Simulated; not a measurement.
# C2H7GaSe at 2 levels of theory: results, times and hardware

C2H7GaSe has 11 atoms, and is taken here with a charge of +1 and with spin multiplicity 2. A run at the B3LYP5/pcseg-2 level (244 basis functions) finished in 18 s, on 4 threads of an Arm Neoverse V2. Every run below took under a minute.

Neighbour distances include: Ga–Se 2.32 Å, C–Se 1.96 Å, Ga–C 1.96 Å, Ga–H 1.57 Å. Single points, computed with an electronic-structure code. Settings: unrestricted. Each run used 4 threads of an Arm Neoverse V2.
- r²SCAN-D3(BJ)-ATM (cc-pVTZ, 244 functions): 54 s; energy −4406.58668 hartree
- B3LYP5 (pcseg-2, 244 functions; also forces): 18 s; energy −4406.43920 hartree

No cost ratio is given, since the runs differ in settings.

The B3LYP5/pcseg-2 run was launched with `dft run in.yaml --threads 4 --pin off --events-out ev --progress --plain --max-ram 10444MiB`.

Each time is the wall time of a single run on a host shared with other jobs, which makes it rough. The times of the program are those of a development build of December 2026. Unless noted, its times include a search for a lower state from other starts. The results hold for the settings shown, and need not be converged.
